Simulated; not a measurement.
# The cost of calculations on SnH3

SnH3 has 4 atoms, and is taken here with a charge of +1 and with spin multiplicity 3, which need not be its ground state. A run at the B2PLYP/def2-QZVPP level (172 basis functions) took 34 s, on 1 thread of an Arm Neoverse V2. Every run below took under five minutes.

Neighbour distances: Sn–H 1.71 Å. Single points, run with an electronic-structure code. Settings: core potential.

| Method | Basis | Energy (hartree) | Wall time | Hardware | Notes |
| --- | --- | --- | --- | --- | --- |
| BLYP | def2-QZVPP (172 functions) | −215.57257 | 19 s | 1 thread, Arm Neoverse V2 | unrestricted |
| PBE | def2-QZVPP (172 functions) | −215.61778 | 16 s | 1 thread, Arm Neoverse V2 | unrestricted |
| B97M-V | def2-QZVPP (172 functions) | −215.62037 | 47 s | 1 thread, Arm Neoverse V2 | unrestricted |
| r²SCAN | def2-QZVPP (172 functions) | −215.70689 | 39 s | 1 thread, Arm Neoverse V2 | unrestricted |
| HF | def2-QZVPP (172 functions) | −214.65662 | 20 s | 1 thread, Arm Neoverse V2 | unrestricted |
| B3LYP | def2-QZVPP (172 functions) | −215.70259 | 33 s | 1 thread, Arm Neoverse V2 | unrestricted |
| PBE0 | def2-QZVPP (172 functions) | −215.62668 | 24 s | 1 thread, Arm Neoverse V2 | unrestricted |
| ωB97M-V | def2-QZVPP (172 functions) | −215.55533 | 1.8 min | 1 thread, Arm Neoverse V2 | unrestricted |
| B2PLYP | def2-QZVPP (172 functions) | −215.33910 | 34 s | 1 thread, Arm Neoverse V2 | 9 frozen orbitals; unrestricted |
| full CI | def2-SVP (41 functions) | −214.73140 | 3.7 s | 1 × NVIDIA H100 + 2 threads, AMD EPYC 7R13 (Zen 3) | 9 frozen orbitals; restricted open-shell |

No ratio to PBE/def2-QZVPP is drawn for the higher levels, because of different hardware or settings or searches for a lower state.

The B2PLYP/def2-QZVPP run was launched with `dft run in.yaml --threads 1 --pin off --events-out ev --progress --plain --max-ram 2393MiB`.

Each time is the wall time of a single run on a host shared with other jobs, which makes it rough. Other jobs may have used the GPU too. The program was a development build of December 2026, and later builds may differ in speed. Unless noted, its times include a search for a lower state from other starts. Results belong to these settings; their convergence is not shown here.
